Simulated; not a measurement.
# How long does PBE0 take for AlSiHS2?

AlSiHS2 (SMILES [S]1[AlH-]2[S+]=[Si]12) has 5 atoms, and is taken here as neutral and with spin multiplicity 3, which need not be its ground state. A run at the PBE0/def2-TZVPD level (187 basis functions) needed 37 s, on 1 thread of an AMD EPYC (Zen 3). Every run below took under a minute.

Neighbour distances: Si–S 2.20 Å, Al–S 2.18 Å, Al–Si 2.82 Å, Al–H 1.58 Å. Single point, computed with an electronic-structure code. Settings: def2-TZVPD (187 functions); unrestricted. PBE0 took 37 s on 1 thread of an AMD EPYC (Zen 3). Result: energy −1328.48234 hartree.

Another geometry was used too. Neighbour distances: Si–S 2.24 Å, Al–S 2.20 Å, Al–Si 2.76 Å, Al–H 1.52 Å. Single point, run with an electronic-structure code. Settings: def2-SVP (77 functions); unrestricted; no search from other starts. r²SCAN-D4 took 14 s on 1 thread of an AMD EPYC (Zen 3). Result: energy −1328.43298 hartree.

The PBE0/def2-TZVPD run was launched with `dft run input.yaml --threads 1 --pin off --max-ram 2610MiB --events-out events.jsonl --progress --plain --runs-dir runs`.

Each time is the wall time of a single run on a host shared with other jobs, which makes it rough. The program was a development build of December 2026, and later builds may differ in speed. Unless noted, its times include a search for a lower state from other starts. Results belong to these settings; their convergence is not shown here.
